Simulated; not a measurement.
What r²SCAN and CCSD(T) cost for C5H9NSe

C5H9NSe (SMILES CN=C1CC[Se]C1) has 16 atoms, and is taken here as neutral and with spin multiplicity 1. A run at the CCSD(T)/def2-SVP level (161 basis functions) needed 56 s, on 4 threads of an Arm Neoverse V2. Every run below took under a minute.

Neighbour distances: C–Se 1.97 to 1.98 Å, C–N 1.27 to 1.45 Å, C–C 1.51 to 1.52 Å, C–H 1.10 to 1.11 Å. Single points, run with an electronic-structure code. Each one ran with 4 threads of an Arm Neoverse V2.

Method   Basis                       Energy (hartree)  Correlation energy (hartree)  Wall time  Notes
MP2      def2-TZVPP (360 functions)  −2650.25431       −1.31622                      11 s       15 frozen orbitals
CCSD(T)  def2-SVP (161 functions)    −2649.55116       −1.18863                      56 s       15 frozen orbitals

No ratio is drawn from the two times, since the runs differ in settings.

Another geometry was used too. Neighbour distances: C–Se 1.96 to 1.98 Å, C–N 1.26 to 1.43 Å, C–C 1.50 to 1.52 Å, C–H 1.09 Å. Single point, computed with an electronic-structure code. Settings: def2-SVP (161 functions); no search from other starts. r²SCAN-D4 took 2.3 s on 4 threads of an Arm Neoverse V2. Result: energy −2651.60061 hartree.

The CCSD(T)/def2-SVP run was launched with:
    dft run input.yaml --threads 4 --pin off --max-ram 7830MiB --events-out events.jsonl --progress --plain --runs-dir runs

Times are wall-clock times, each measured once on a shared host, where other jobs can slow it. The program was a development build of December 2026, and later builds may differ in speed. Unless noted, its times include a search for a lower state from other starts. The results hold for the settings shown, and need not be converged.
